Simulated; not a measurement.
# C3H3GaMg at 2 levels of theory: results, times and hardware

C3H3GaMg has 8 atoms, and is taken here as neutral and with spin multiplicity 1. A run at the r²SCAN-D4/def2-SVP level (107 basis functions) took 2.4 s, on 2 threads of an Arm Neoverse V1. Every run below took under ten seconds.

Neighbour distances include: Ga–C 2.29 to 2.37 Å, Mg–C 2.07 to 2.34 Å, C–C 1.28 to 1.40 Å, Mg–H 1.63 Å. Single points, computed with an electronic-structure code. Each one ran with 2 threads of an Arm Neoverse V1.
- r²SCAN-D4 (def2-SVP, 107 functions; no search from other starts): 2.4 s; energy −2240.46119 hartree
- HF (STO-3G, 45 functions): 1.3 s; energy −2211.77864 hartree

No cost ratio is given, since the runs differ in settings.

The r²SCAN-D4/def2-SVP run was launched with `dft run input.yaml --threads 2 --pin off --max-ram 4350MiB --events-out events.jsonl --progress --plain --runs-dir runs`.

Times are wall-clock times, each measured once on a host shared with other jobs, which makes it rough. The times of the program are those of a development build of December 2026. Unless noted, its times include a search for a lower state from other starts. The results hold for the settings shown, and need not be converged.
